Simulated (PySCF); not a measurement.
# How long does B3LYP take for C10H13FN2O5?

C10H13FN2O5 (SMILES O=c1[nH]c(=O)n(CC2CC(O)C(CO)O2)cc1F) has 31 atoms, and is taken here as neutral and with spin multiplicity 1. An NMR calculation at the B3LYP/pcSseg-1 level (371 basis functions) needed 8.9 min in PySCF, on 1 thread of an Intel Xeon Platinum 8259CL (Cascade Lake).

Neighbour distances include: C–F 1.35 Å, C–O 1.21 to 1.42 Å, C–N 1.36 to 1.45 Å, C–C 1.35 to 1.54 Å. NMR calculations, computed with PySCF 2.14.0 (with in-house routines). Settings: pcSseg-1 (371 functions); density fitting. Each one ran with 1 thread of an Intel Xeon Platinum 8259CL (Cascade Lake).
- PBE: 13 min; mean C shielding 80.6 ppm, mean H shielding 27.80 ppm, HOMO–LUMO gap 3.61 eV
- B3LYP: 8.9 min; mean C shielding 78.9 ppm, mean H shielding 28.03 ppm, HOMO–LUMO gap 5.23 eV
- PBE0: 8.5 min; mean C shielding 85.4 ppm, mean H shielding 27.90 ppm, HOMO–LUMO gap 5.63 eV

No ratio to PBE is drawn for B3LYP or PBE0, because of possibly different loads on the hosts. A busy host probably lengthened the runs of PBE, B3LYP and PBE0.

Each time is the wall time of a single run on a shared host, where other jobs can slow it. Results belong to these settings; their convergence is not shown here.
